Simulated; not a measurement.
The cost of calculations on C8H20Cl2GeN2

C8H20Cl2GeN2 has 33 atoms, and is taken here as neutral and with spin multiplicity 1. A run at the MP2/def2-SVP level (308 basis functions) finished in 22 s, on 4 threads of an Arm Neoverse V2, building on an earlier run.

Neighbour distances include: Ge–Cl 2.19 to 2.20 Å, Ge–N 1.82 to 1.84 Å, C–N 1.48 to 1.49 Å, C–C 1.54 Å. Single points, run with an electronic-structure code. Settings: no search from other starts. Each run used 4 threads of an Arm Neoverse V2.

Method     Basis                     Energy (hartree)  Correlation energy (hartree)  HOMO–LUMO gap (eV)  Dipole (D)  Wall time  Notes
PBE-D4     def2-SVP (308 functions)  −3421.83852       –                             4.16                2.39        10 s       started from an earlier run; also forces
r²SCAN-D4  def2-SVP (308 functions)  −3422.76947       –                             4.68                –           19 s       started from an earlier run
HF         6-31G (183 functions)     −3417.38282       –                             13.27               –           5.5 s
B3LYP-D4   6-31G (183 functions)     −3423.54353       –                             5.47                –           8.5 s
PBE0-D4    def2-SVP (308 functions)  −3422.04220       –                             6.57                –           22 s       started from an earlier run
MP2        def2-SVP (308 functions)  −3419.12235       −2.00099                      –                   –           22 s       29 frozen orbitals; started from an earlier run

With matching settings and hardware, B3LYP-D4/6-31G took about 1.5 times as long as HF/6-31G. No ratio to HF/6-31G is drawn for PBE0-D4/def2-SVP or MP2/def2-SVP, since the runs differ in settings.

The MP2/def2-SVP run was launched with:
    dft run in.yaml --threads 4 --pin off --events-out ev --progress --plain --max-ram 6963MiB

Each time is the wall time of a single run on a host shared with other jobs, which makes it rough. The program was a development build of December 2026, and later builds may differ in speed. Results belong to these settings; their convergence is not shown here.
